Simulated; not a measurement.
# C2H8BSi: results and run times by method

C2H8BSi (SMILES CB[SiH+]C) has 12 atoms, and is taken here with a charge of +1 and with spin multiplicity 1. A run at the r²SCAN-D4/def2-SVP level (100 basis functions) took 1.4 s, on 2 threads of an Arm Neoverse V2. Every run below took under ten seconds.

Neighbour distances include: Si–C 1.89 Å, B–Si 1.96 Å, B–C 1.55 Å, Si–H 1.47 Å. Single points, run with an electronic-structure code. Hardware for each run: 2 threads of an Arm Neoverse V2.
- r²SCAN-D4 (def2-SVP, 100 functions; no search from other starts): 1.4 s; energy −394.78180 hartree
- HF (STO-3G, 32 functions): 0.10 s; energy −389.25579 hartree

No cost ratio is given, since the runs differ in settings.

The r²SCAN-D4/def2-SVP run was launched with `dft run input.yaml --threads 2 --pin off --max-ram 4350MiB --events-out events.jsonl --progress --plain --runs-dir runs`.

Each time is the wall time of a single run on a host shared with other jobs, which makes it rough. The program was a development build of December 2026, and later builds may differ in speed. Unless noted, its times include a search for a lower state from other starts. The results hold for the settings shown, and need not be converged.
